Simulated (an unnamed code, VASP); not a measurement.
# How long does HSE06 take for InAl3As4?

The system is a periodic cell of composition InAl3As4. A run at the HSE06 level (64 atoms, 1×1×1 shifted k mesh) finished in 19 min in VASP, with 4 MPI ranks on an AMD EPYC 7R13 (Zen 3).

Cell: 64 atoms, space group P1, edges of 11.543 Å, angles of 90°, 24.03 Å³ per atom. Single points with forces and stress, computed with VASP 6.6.1. Settings: a 1×1×1 shifted k mesh; no spin polarisation; symmetry off.

| Method | Basis | Gap (eV) | Pressure (GPa) | Largest force (eV/Å) | Wall time | Hardware | Notes |
| --- | --- | --- | --- | --- | --- | --- | --- |
| PBEsol | PAW (Al, As, In_d), 520 eV | 1.82 | 0.2 | 0.088 | 3.4 min | 1 × NVIDIA H100 + 1 MPI rank, AMD EPYC 7R13 (Zen 3) | also fields on a grid |
| HSE06 | PAW (Al, As, In_d), 400 eV | 2.62 | 0.2 | 0.042 | 19 min | 4 MPI ranks, AMD EPYC 7R13 (Zen 3) | PRECFOCK = Fast |

No ratio is drawn from the two times, since the runs differ in hardware and settings. The time of HSE06 includes a first step with PBE, which took 3.5 min.

The cell is the same as above. Single point with forces, populations and analysis of states, run with the unnamed code. Settings: plane waves to 420 eV with PAW; a 1×1×1 shifted k mesh; no spin polarisation; symmetry off. HSE06 result: gap 2.60 eV, largest force 0.032 eV/Å.

Each step of the HSE06 (VASP) run was launched with `mpirun -np 4 vasp_std > vasp.out`.

Times are wall-clock times, each measured once on a shared host, where other jobs can slow it. Other jobs may have used the GPU too. The unnamed code was a development build of December 2026. Gaps are read on the k mesh, which can miss the band edges. Results belong to these settings; their convergence is not shown here.
